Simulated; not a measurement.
# C2H5AlBr2: results and run times by method

C2H5AlBr2 has 10 atoms, and is taken here as neutral and with spin multiplicity 1. A run at the r²SCAN-D4/def2-SVP level (135 basis functions) took 3.3 s, on 2 threads of an Intel Xeon Platinum 8259CL (Cascade Lake). Every run below took under ten seconds.

Neighbour distances include: Al–Br 2.48 Å, C–Br 2.03 Å, Al–C 2.00 Å, Al–H 1.53 Å. Single points, computed with an electronic-structure code. Each run used 2 threads of an Intel Xeon Platinum 8259CL (Cascade Lake).

| Method | Basis | Energy (hartree) | HOMO–LUMO gap (eV) | Wall time | Notes |
| --- | --- | --- | --- | --- | --- |
| r²SCAN-D4 | def2-SVP (135 functions) | −5469.10627 | 5.20 | 3.3 s | no search from other starts |
| HF | STO-3G (60 functions) | −5406.08692 | – | 0.69 s |  |

No ratio is drawn from the two times, since the runs differ in settings.

The r²SCAN-D4/def2-SVP run was launched with `dft run input.yaml --threads 2 --pin off --max-ram 5220MiB --events-out events.jsonl --progress --plain --runs-dir runs`.

Each time is the wall time of a single run on a shared host, where other jobs can slow it. The times of the program are those of a development build of December 2026. Unless noted, its times include a search for a lower state from other starts. The results hold for the settings shown, and need not be converged.
